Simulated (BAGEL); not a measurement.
# CH4N2OSi: results and run times by method

CH4N2OSi has 9 atoms, and is taken here with a charge of +2 and with spin multiplicity 1. A run at the B3LYP/cc-pVDZ level (94 basis functions) finished in 19 s in BAGEL, on 1 thread of an Arm Neoverse V2. Every run below took under a minute.

Neighbour distances include: Si–O 1.57 Å, Si–N 1.71 Å, Si–C 1.93 Å, C–N 1.13 Å. Single points, computed with BAGEL 1.2.2. Settings: cc-pVDZ (94 functions); density fitting with qzvpp-jkfit. Hardware for each run: 1 thread of an Arm Neoverse V2.
- HF: 3.9 s; energy −511.89967 hartree, HOMO–LUMO gap 6.02 eV
- B3LYP: 19 s; energy −513.78680 hartree, HOMO–LUMO gap 1.39 eV
- PBE0: 18 s; energy −513.38545 hartree, HOMO–LUMO gap 1.74 eV

With matching settings and hardware, PBE0 took about 4.5 times as long as HF.

The B3LYP run was launched with `BAGEL_NUM_THREADS=1 BAGEL input.json > input.out`.

Times are wall-clock times, each measured once on a host shared with other jobs, which makes it rough. Results belong to these settings; their convergence is not shown here.
